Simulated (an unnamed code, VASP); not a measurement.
What r²SCAN cost for CaZnI4

The system is a crystal of composition CaZnI4. A relaxation of cell and atoms at the r²SCAN+rVV10 level (6 atoms, 4×4×4 k mesh) took 2.0 min in the unnamed code, on 2 threads of an AMD EPYC 7R13 (Zen 3).

Starting cell: 6 atoms, space group P4/mmm, edges of 5.157, 5.157 and 9.667 Å, angles of 90°, 42.85 Å³ per atom. Relaxation of cell and atoms, computed with the unnamed code. Settings: plane waves to 500 eV with PAW; a 4×4×4 k mesh; no spin polarisation. r²SCAN+rVV10 took 2.0 min on 2 threads of an AMD EPYC 7R13 (Zen 3). Result: relaxed volume 44.13 Å³/atom, no gap.

The cell is the same as at the start above. Single point with forces and stress, computed with VASP 6.6.1. Settings: plane waves to 500 eV with PAW (Ca_sv, I, Zn); a 4×4×2 k mesh; no spin polarisation; PBEsol. Result: no gap, pressure 0.0 GPa.

The r²SCAN+rVV10 run was launched with:
    dft run input.yaml --threads 2 --pin off --max-ram 29491MiB --backend cpu --events-out ev --progress --plain --runs-dir out

Each time is the wall time of a single run on a shared host, where other jobs can slow it. The unnamed code was a development build of December 2026, and later builds may differ in speed. The results hold for the settings shown, and need not be converged.
